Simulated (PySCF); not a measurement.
# C2H5F3Ge at 2 levels of theory: results, times and hardware

C2H5F3Ge (SMILES [CH3][GeH2][C](F)(F)F) has 11 atoms, and is taken here as neutral and with spin multiplicity 1. An NMR calculation at the PBE0/pcSseg-1 level (151 basis functions) finished in 13 s in PySCF, on 1 thread of an Arm Neoverse V2. Every run below took under a minute.

Neighbour distances: Ge–C 1.96 to 2.01 Å, C–F 1.34 to 1.35 Å, Ge–H 1.50 Å, C–H 1.09 Å. NMR calculations, computed with PySCF 2.14.0 (with in-house routines). Settings: pcSseg-1 (151 functions); density fitting. Hardware for each run: 1 thread of an Arm Neoverse V2.

| Method | Mean C shielding (ppm) | Mean H shielding (ppm) | HOMO–LUMO gap (eV) | Wall time | Notes |
| --- | --- | --- | --- | --- | --- |
| BP86 | 112.3 | 29.60 | 7.50 | 22 s | also fields on a grid |
| PBE0 | 120.5 | 29.66 | 9.79 | 13 s | also field gradients |

No ratio is drawn from the two times, since the runs differ in settings.

Times are wall-clock times, each measured once on a host shared with other jobs, which makes it rough. Results belong to these settings; their convergence is not shown here.
